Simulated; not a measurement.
# What r²SCAN and CCSD(T) cost for C4H4ClNS

C4H4ClNS (SMILES Sc1c[nH]c(Cl)c1) has 11 atoms, and is taken here as neutral and with spin multiplicity 1. A run at the CCSD(T)/def2-SVP level (126 basis functions) finished in 43 s, on 2 threads of an Intel Xeon at 2.5 GHz (Skylake/Cascade Lake). Every run below took under a minute.

Neighbour distances include: C–Cl 1.71 Å, C–S 1.76 Å, C–N 1.37 Å, C–C 1.37 to 1.43 Å. Single points, computed with an electronic-structure code. Each run used 2 threads of an Intel Xeon at 2.5 GHz (Skylake/Cascade Lake).

| Method | Basis | Energy (hartree) | Correlation energy (hartree) | Wall time | Notes |
| --- | --- | --- | --- | --- | --- |
| MP2 | def2-TZVPP (295 functions) | −1066.55757 | −1.20104 | 33 s | 15 frozen orbitals |
| CCSD(T) | def2-SVP (126 functions) | −1065.86405 | −1.03646 | 43 s | 15 frozen orbitals |

No ratio is drawn from the two times, since the runs differ in settings.

Another geometry was used too. Neighbour distances include: C–Cl 1.71 Å, C–S 1.76 Å, C–N 1.36 to 1.37 Å, C–C 1.37 to 1.41 Å. Single point, computed with an electronic-structure code. Settings: def2-SVP (126 functions); no search from other starts. r²SCAN-D4 took 5.4 s on 2 threads of an Intel Xeon at 2.5 GHz (Skylake/Cascade Lake). Result: energy −1067.36438 hartree, HOMO–LUMO gap 4.89 eV.

The CCSD(T)/def2-SVP run was launched with `dft run input.yaml --threads 2 --pin off --max-ram 5220MiB --events-out events.jsonl --progress --plain --runs-dir runs`.

Each time is the wall time of a single run on a shared host, where other jobs can slow it. The times of the program are those of a development build of December 2026. Unless noted, its times include a search for a lower state from other starts. Results belong to these settings; their convergence is not shown here.
